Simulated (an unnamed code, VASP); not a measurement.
# What r²SCAN cost for KHF2

The system is a crystal of composition KHF2. A relaxation of cell and atoms at the r²SCAN+rVV10 level (8 atoms, 6×6×6 k mesh) took 19 s in the unnamed code, on 4 threads of an Arm Neoverse V2.

Starting cell: 8 atoms, space group I4_1/amd, edges of 5.339 Å, angles of 117.7°, 117.7° and 94°, 13.88 Å³ per atom. Relaxation of cell and atoms, run with the unnamed code. Settings: plane waves to 500 eV with PAW; a 6×6×6 k mesh; no spin polarisation. r²SCAN+rVV10 took 19 s on 4 threads of an Arm Neoverse V2. Result: relaxed volume 13.11 Å³/atom, gap 7.02 eV.

The cell is the same as at the start above. Single point with forces, stress and fields on a grid, run with VASP 6.6.1. Settings: plane waves to 600 eV with PAW (F, H, K_sv); a 6×6×6 k mesh; no spin polarisation; PBEsol. Result: gap 6.09 eV, pressure 0.0 GPa, largest force 0.051 eV/Å.

The r²SCAN+rVV10 run was launched with `dft run input.yaml --threads 4 --pin off --max-ram 4608MiB --backend cpu --events-out ev --progress --plain --runs-dir out`.

Each time is the wall time of a single run on a host shared with other jobs, which makes it rough. The times of the unnamed code are those of a development build of December 2026. Gaps are read on the k mesh, which can miss the band edges. The results hold for the settings shown, and need not be converged.
